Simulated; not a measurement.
# How long does BHLYP take for GeH4?

GeH4 has 5 atoms, and is taken here as neutral and with spin multiplicity 1. A geometry optimisation at the BHLYP/def2-SVPD level (70 basis functions) finished in 10 s, on 1 thread of an Arm Neoverse V1. Every run below took under a minute.

Neighbour distances at the start: Ge–H 1.58 Å, H–H 0.72 Å. No bond of normal length joins GeH2 and H2, which come within 2.75 Å. Geometry optimisation, computed with an electronic-structure code. Settings: def2-SVPD (70 functions). BHLYP took 10 s on 1 thread of an Arm Neoverse V1. Result: energy −2079.03437 hartree, dipole 0.80 D.

Neighbour distances at the start: Ge–H 1.61 Å, H–H 0.72 Å. No bond of normal length joins GeH2 and H2, which come within 2.75 Å. Geometry optimisation, run with an electronic-structure code. Settings: def2-SVPD (70 functions). PBE-D4 took 10 s on 1 thread of an Arm Neoverse V1. Result: energy −2078.73834 hartree, dipole 0.80 D.

The BHLYP run was launched with `dft run input.yaml --threads 1 --pin off --max-ram 2048MiB --backend cpu --events-out ev --progress --plain --runs-dir out`.

Each time is the wall time of a single run on a shared host, where other jobs can slow it. The times of the program are those of a development build of December 2026. Unless noted, its times include a search for a lower state from other starts. Results belong to these settings; their convergence is not shown here.
